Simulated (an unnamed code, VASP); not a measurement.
# Al16CH3 at 2 levels of theory: results, times and hardware

The system is a slab of composition Al16CH3. A run at the r²SCAN level (20 atoms, 2×3×1 k mesh) finished in 21 min in VASP, with 1 MPI rank on an Intel Xeon Platinum 8259CL (Cascade Lake).

Cell: 20 atoms, edges of 5.725, 5.725 and 26.864 Å, angles of 90°, 90° and 120°. Single point with forces, Bader charges and fields on a grid, computed with the unnamed code. Settings: plane waves to 600 eV with PAW; a 6×6×1 k mesh; no spin polarisation; started from an earlier run. PBE result: no gap, largest force 0.183 eV/Å.

Another structure of this composition: 20 atoms, edges of 8.100, 5.728 and 17.296 Å, angles of 90°. Single point with forces, stress and fields on a grid, run with VASP 6.6.1. Settings: plane waves to 520 eV with PAW (Al, C, H); a 2×3×1 k mesh; no spin polarisation. r²SCAN took 21 min with 1 MPI rank on an Intel Xeon Platinum 8259CL (Cascade Lake). Result: no gap, largest force 0.232 eV/Å.

The time of r²SCAN includes a first step with PBE, which took 4.5 min.

Each step of the r²SCAN run was launched with `mpirun -np 1 vasp_std > vasp.out`.

Each time is the wall time of a single run on a shared host, where other jobs can slow it. Results belong to these settings; their convergence is not shown here.
